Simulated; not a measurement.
# CH8Si3: results and run times by method

CH8Si3 has 12 atoms, and is taken here as neutral and with spin multiplicity 1. A run at the CCSD(T)/def2-TZVPP level (269 basis functions) needed 99 s, on 4 threads of an Arm Neoverse V2.

Neighbour distances: Si–Si 2.51 Å, Si–C 1.82 to 1.96 Å, Si–H 1.48 to 1.62 Å, C–H 1.09 Å. Single points, computed with an electronic-structure code. Hardware for each run: 4 threads of an Arm Neoverse V2.

| Method | Basis | Energy (hartree) | Correlation energy (hartree) | HOMO–LUMO gap (eV) | Dipole (D) | Wall time | Notes |
| --- | --- | --- | --- | --- | --- | --- | --- |
| BLYP-D4 | def2-TZVPP (269 functions) | −911.36226 | – | 3.48 | – | 2.2 s |  |
| revPBE-D4 | def2-TZVPP (269 functions) | −911.22264 | – | 3.49 | – | 2.2 s |  |
| B97M-V | def2-TZVPP (269 functions) | −911.16893 | – | 3.85 | – | 9.0 s |  |
| r²SCAN-D4 | def2-TZVPP (269 functions) | −911.27853 | – | 3.81 | 1.75 | 5.5 s | also forces |
| CAM-B3LYP-D4 | def2-TZVPP (269 functions) | −911.37887 | – | 7.49 | – | 4.0 s |  |
| HSE06-D4 | def2-TZVPP (269 functions) | −910.95037 | – | 4.47 | – | 3.6 s |  |
| PBE0-D4 | def2-TZVPP (269 functions) | −910.97390 | – | 5.23 | – | 3.4 s |  |
| PBE-QIDH | def2-TZVPP (269 functions) | −910.70094 | – | – | – | 6.5 s | 16 frozen orbitals |
| MP2 | def2-QZVPP (507 functions) | −909.92480 | −0.58919 | – | – | 22 s | 16 frozen orbitals |
| RPA@PBE | def2-TZVPP (269 functions) | −910.28641 | −1.04073 | – | – | 4.8 s | 16 frozen orbitals |
| CCSD(T) | def2-TZVPP (269 functions) | −909.94929 | −0.64231 | – | – | 99 s | 16 frozen orbitals |

On like hardware and at like settings, PBE-QIDH/def2-TZVPP took about 2.9 times as long as BLYP-D4/def2-TZVPP, RPA@PBE/def2-TZVPP about 2.2 times and CCSD(T)/def2-TZVPP about 45 times. No ratio to BLYP-D4/def2-TZVPP is drawn for r²SCAN-D4/def2-TZVPP or MP2/def2-QZVPP, since the runs differ in settings.

The CCSD(T)/def2-TZVPP run was launched with `dft run in.yaml --threads 4 --pin off --events-out ev --progress --plain --max-ram 10444MiB`.

Times are wall-clock times, each measured once on a shared host, where other jobs can slow it. The times of the program are those of a development build of December 2026. Unless noted, its times include a search for a lower state from other starts. Results belong to these settings; their convergence is not shown here.
